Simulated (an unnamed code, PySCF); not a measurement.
# C5H10AlN at 3 levels of theory: results, times and hardware

C5H10AlN (SMILES C=C(C)CC#[N+][AlH3-]) has 17 atoms, and is taken here as neutral and with spin multiplicity 1.

Neighbour distances include: Al–N 2.00 Å, C–N 1.15 Å, C–C 1.32 to 1.52 Å, Al–H 1.56 to 1.58 Å. Single points, computed with the unnamed code. Each one ran with 4 threads of an Arm Neoverse V1.

| Method | Basis | Energy (hartree) | Wall time | Notes |
| --- | --- | --- | --- | --- |
| r²SCAN-D4 | def2-SVP (152 functions) | −493.23422 | 2.2 s | no search from other starts |
| HF | STO-3G (49 functions) | −485.52840 | 0.22 s |  |

No cost ratio is given, since the runs differ in settings.

Neighbour distances include: Al–N 2.00 Å, C–N 1.15 Å, C–C 1.32 to 1.52 Å, Al–H 1.56 to 1.58 Å. NMR calculation, run with PySCF 2.14.0 (with in-house routines). Settings: IGLO-II (227 functions); density fitting; X3LYP. Result: mean C shielding 93.9 ppm, mean H shielding 28.50 ppm, HOMO–LUMO gap 5.88 eV.

The r²SCAN-D4/def2-SVP run was launched with `dft run input.yaml --threads 4 --pin off --max-ram 7830MiB --events-out events.jsonl --progress --plain --runs-dir runs`.

Times are wall-clock times, each measured once on a shared host, where other jobs can slow it. The unnamed code was a development build of December 2026, and later builds may differ in speed. Unless noted, its times include a search for a lower state from other starts. Results belong to these settings; their convergence is not shown here.
